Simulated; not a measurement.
# Timings for CH8Ge2: PBE, PBE0 and more

CH8Ge2 has 11 atoms, and is taken here with a charge of +1 and with spin multiplicity 2. A run at the PBE0-D4/def2-TZVP level (175 basis functions) finished in 5.5 s, on 4 threads of an Arm Neoverse V1, building on an earlier run. Every run below took under ten seconds.

Neighbour distances: Ge–C 1.96 Å, Ge–H 1.54 Å, C–H 1.10 Å. Single points, computed with an electronic-structure code. Settings: def2-TZVP (175 functions); unrestricted; no search from other starts; started from an earlier run. Each one ran with 4 threads of an Arm Neoverse V1.
- PBE-D4: 4.0 s; energy −4195.84949 hartree
- r²SCAN-D4: 8.5 s; energy −4196.49997 hartree
- PBE0-D4: 5.5 s; energy −4195.96641 hartree

No ratio to PBE-D4 is drawn for r²SCAN-D4 or PBE0-D4, because of a start from an earlier run.

The PBE0-D4 run was launched with `dft run in.yaml --threads 4 --pin off --events-out ev --progress --plain --max-ram 3916MiB`.

Each time is the wall time of a single run on a shared host, where other jobs can slow it. The program was a development build of December 2026, and later builds may differ in speed. The results hold for the settings shown, and need not be converged.
